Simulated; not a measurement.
# The cost of calculations on BeSi72N96

The system is a supercell of composition BeSi72N96 with a charge of +1 per cell. A run at the HSE06 level (169 atoms, 1×1×1 k mesh) finished in 3.7 min, on one NVIDIA H100 GPU and 4 threads of an AMD EPYC 7R13 (Zen 3). Every run below took under five minutes.

Cell: 169 atoms, edges of 15.249, 15.249 and 8.731 Å, angles of 90°, 90° and 120°, 10.40 Å³ per atom. Single points with forces, populations and analysis of states, computed with an electronic-structure code. Settings: spin-polarised. Each one ran with one NVIDIA H100 GPU and 4 threads of an AMD EPYC 7R13 (Zen 3).
- PBE (plane waves to 420 eV with PAW; 1×1×1 shifted mesh; symmetry off): 15 s; gap 1.35 eV, largest force 0.038 eV/Å, net moment 1.00 μB
- PBEsol (plane waves to 420 eV with PAW; 1×1×1 mesh): 12 s; gap 1.10 eV, largest force 0.112 eV/Å, net moment 1.00 μB
- r²SCAN (plane waves to 500 eV with PAW; 1×1×1 shifted mesh; symmetry off): 23 s; gap 1.91 eV, largest force 0.142 eV/Å, net moment 1.00 μB
- HSE06 (plane waves to 420 eV with PAW; 1×1×1 mesh): 3.7 min; gap 2.30 eV, largest force 0.197 eV/Å, net moment 1.00 μB

No ratio to PBE is drawn for r²SCAN or HSE06, since the runs differ in settings. The gap is 1.20 eV wider with HSE06 than with PBEsol.

The HSE06 run was launched with `dft run in.yaml --threads 4 --pin off --max-ram 42750MiB --runs-dir r --events-out ev --progress --plain --backend cuda --devices 0, --max-vram 37GiB`.

Each time is the wall time of a single run on a shared host, where other jobs can slow it. Other jobs may have used the GPU too. The times of the program are those of a development build of December 2026. With spin, its times can include a search for a lower state. Gaps lie between the cell's highest filled and lowest empty level on the k mesh. The 1×1×1 mesh is coarse, and a denser one would cost more. The results hold for the settings shown, and need not be converged.
